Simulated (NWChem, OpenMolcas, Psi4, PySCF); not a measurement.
How long does CCSD(T) take for BN2H5?

BN2H5 (SMILES NBN) has 8 atoms, and is taken here as neutral and with spin multiplicity 3, which need not be its ground state. A run at the CCSD(T)/6-311+G** level (96 basis functions) took 3.3 min in PySCF, on 1 thread of an Arm Neoverse V2.

Neighbour distances: B–N 1.41 Å, N–H 1.00 Å, B–H 1.20 Å. Single points, computed with Psi4 1.11. Settings: 6-311+G** (96 functions); unrestricted.

Method      Energy (hartree)  Correlation energy (hartree)  Dipole (D)  Hardware                                       Notes
PBE         −137.10818        –                             2.38        1 thread, AMD EPYC 9B45 (Zen 5)                also forces
r²SCAN      −137.20048        –                             3.00        1 thread, Intel Xeon 6975P-C (Granite Rapids)  also forces
HF          −136.38299        –                             5.53        1 thread, Intel Xeon 6975P-C (Granite Rapids)  also forces
B3LYP       −137.29492        –                             2.38        1 thread, Intel Xeon 6975P-C (Granite Rapids)
PBE0        −137.11325        –                             2.94        1 thread, Intel Xeon 6975P-C (Granite Rapids)  also forces
ωB97M-V     −137.20020        –                             3.07        1 thread, Intel Xeon 6975P-C (Granite Rapids)
DSD-PBEP86  −136.98783        –                             –           1 thread, AMD EPYC 7R43 (Zen 3)                3 frozen orbitals; density fitting for correlation
MP2         −136.82077        −0.43778                      –           1 thread, Intel Xeon 6975P-C (Granite Rapids)  3 frozen orbitals
MP3         −136.84760        −0.46461                      –           1 thread, AMD EPYC 7R43 (Zen 3)                3 frozen orbitals
CCSD        −136.86161        −0.47862                      –           1 thread, AMD EPYC 7B13 (Zen 3)                3 frozen orbitals

No ratio to PBE is drawn for the higher levels, since the runs differ in hardware and settings. MP2 gives 91 % of the correlation energy of CCSD. The T1 diagnostic reaches 0.083, so coupled cluster is less dependable here than usual.

The geometry is the same as above. Single points, computed with PySCF 2.14.0. Settings: 6-311+G** (96 functions); unrestricted. Hardware for each run: 1 thread of an Arm Neoverse V2.

Method   Energy (hartree)  Correlation energy (hartree)  Dipole (D)  Wall time  Notes
PBE      −137.10818        –                             2.38        35 s
r²SCAN   −137.20048        –                             3.00        77 s
PBE0     −137.11325        –                             2.94        35 s
B2PLYP   −137.13906        –                             –           44 s       3 frozen orbitals
CCSD(T)  −136.91485        −0.49296                      –           3.3 min    3 frozen orbitals

On like hardware and at like settings, PBE0 took about as long as PBE, B2PLYP about 1.3 times as long and CCSD(T) about 5.7 times as long. ⟨S²⟩ of the unrestricted determinant reaches 2.16, against 2.00 for a pure spin state.

The geometry is the same as above. Single points, run with OpenMolcas 26.06. Settings: 6-311+G** (96 functions); unrestricted. Each one ran with 1 thread of an Arm Neoverse V1.

Method  Energy (hartree)  Dipole (D)
PBE     −137.10817        2.38
r²SCAN  −137.20048        3.00
HF      −136.42189        3.93
B3LYP   −137.29492        2.38

⟨S²⟩ of the unrestricted determinant reaches 2.16, against 2.00 for a pure spin state.

The geometry is the same as above. Single points, run with NWChem 7.3.0. Settings: 6-311+G** (96 functions); unrestricted.

Method  Energy (hartree)  Correlation energy (hartree)  Dipole (D)  Hardware                                               Notes
SVWN5   −136.07838        –                             2.15        1 thread, Intel Xeon Platinum 8259CL (Cascade Lake)
r²SCAN  −137.20046        –                             2.99        1 thread, Intel Xeon Platinum 8259CL (Cascade Lake)
HF      −136.42830        –                             4.56        1 thread, Intel Xeon Platinum 8488C (Sapphire Rapids)
B3LYP   −137.29492        –                             2.38        1 thread, Intel Xeon Platinum 8259CL (Cascade Lake)
B2PLYP  −137.13906        –                             –           1 thread, Intel Xeon Platinum 8488C (Sapphire Rapids)  3 frozen orbitals
MP2     −136.85402        −0.42572                      –           1 thread, Intel Xeon Platinum 8488C (Sapphire Rapids)  3 frozen orbitals

The CCSD(T) run was launched with:
    OMP_NUM_THREADS=1 python calc.py

Each time is the wall time of a single run on a host shared with other jobs, which makes it rough. Results belong to these settings; their convergence is not shown here.
